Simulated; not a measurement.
CHAgOS: results and run times by method

CHAgOS (SMILES C1=[S+][Ag-][O]1) has 5 atoms, and is taken here as neutral and with spin multiplicity 1. A run at the r²SCAN-D4/def2-SVP level (82 basis functions) took 2.9 s, on 1 thread of an Arm Neoverse V1.

Neighbour distances include: Ag–S 2.44 Å, Ag–O 2.56 Å, C–S 1.71 Å, C–O 1.22 Å. Single points, run with an electronic-structure code. Each run used 1 thread of an Arm Neoverse V1.

Method     Basis                    Energy (hartree)  Wall time  Notes
r²SCAN-D4  def2-SVP (82 functions)  −658.85161        2.9 s      no search from other starts; core potential
HF         STO-3G (47 functions)    −5651.52088       1.6 s

No ratio is drawn from the two times, since the runs differ in settings.

The r²SCAN-D4/def2-SVP run was launched with:
    dft run input.yaml --threads 1 --pin off --max-ram 2610MiB --events-out events.jsonl --progress --plain --runs-dir runs

Each time is the wall time of a single run on a shared host, where other jobs can slow it. The times of the program are those of a development build of December 2026. Unless noted, its times include a search for a lower state from other starts. The results hold for the settings shown, and need not be converged.
